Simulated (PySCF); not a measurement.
Timings for CH3ClO4Ti: ωB97X-D and PBE0

CH3ClO4Ti has 10 atoms, and is taken here as neutral and with spin multiplicity 1. An NMR calculation at the PBE0/pcSseg-1 level (169 basis functions) took 36 s in PySCF, on 1 thread of an Arm Neoverse N1. Every run below took under a minute.

Neighbour distances include: Ti–O 1.77 to 2.17 Å, Ti–C 2.07 Å, C–Cl 1.74 Å, C–O 1.22 Å. NMR calculations, run with PySCF 2.14.0 (with in-house routines). Settings: pcSseg-1 (169 functions); density fitting. Hardware for each run: 1 thread of an Arm Neoverse N1.

Method   Mean C shielding (ppm)  Mean H shielding (ppm)  HOMO–LUMO gap (eV)  Wall time  Notes
PBE0     −93.3                   24.24                   5.58                36 s       also field gradients and a triplet excitation
ωB97X-D  −94.7                   24.23                   9.26                42 s

No cost ratio is given, since the runs differ in settings.

Each time is the wall time of a single run on a host shared with other jobs, which makes it rough. The results hold for the settings shown, and need not be converged.
